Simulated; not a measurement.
# How long does HSE06 take for BSi46C48?

The system is a supercell of composition BSi46C48 with a charge of −1 per cell. A run at the HSE06 level (95 atoms, 1×1×1 shifted k mesh) took 47 s, on one NVIDIA GB300 GPU and 8 threads of an Arm Neoverse V2.

Cell: 95 atoms, edges of 9.234, 10.663 and 10.076 Å, angles of 90°, 10.44 Å³ per atom. Single point with forces, populations and analysis of states, computed with an electronic-structure code. Settings: plane waves to 420 eV with PAW; a 1×1×1 shifted k mesh; spin-polarised; symmetry off. HSE06 took 47 s on one NVIDIA GB300 GPU and 8 threads of an Arm Neoverse V2. Result: largest force 0.405 eV/Å.

At one k point in this cell, the results of HSE06 may be off.

Starting cell: 95 atoms, edges of 9.234, 10.663 and 10.076 Å, angles of 90°, 10.44 Å³ per atom. Its atoms' positions may differ from those above. Relaxation of the atoms, computed with an electronic-structure code. Further output: populations. Settings: plane waves to 420 eV with PAW; a 1×1×1 shifted k mesh; no spin polarisation; symmetry off. PBEsol took 70 s on 7 threads of an Arm Neoverse V2. Result: gap 0.27 eV.

The HSE06 run was launched with `dft run in.yaml --threads 8 --pin off --max-ram 118750MiB --runs-dir r --events-out ev --progress --plain --backend cuda --devices 0,`.

Each time is the wall time of a single run on a shared host, where other jobs can slow it. Other jobs may have used the GPU too. The program was a development build of December 2026, and later builds may differ in speed. With spin, its times can include a search for a lower state. Gaps lie between the cell's highest filled and lowest empty level on the k mesh. Some runs may not have reached the lowest state. Results belong to these settings; their convergence is not shown here.
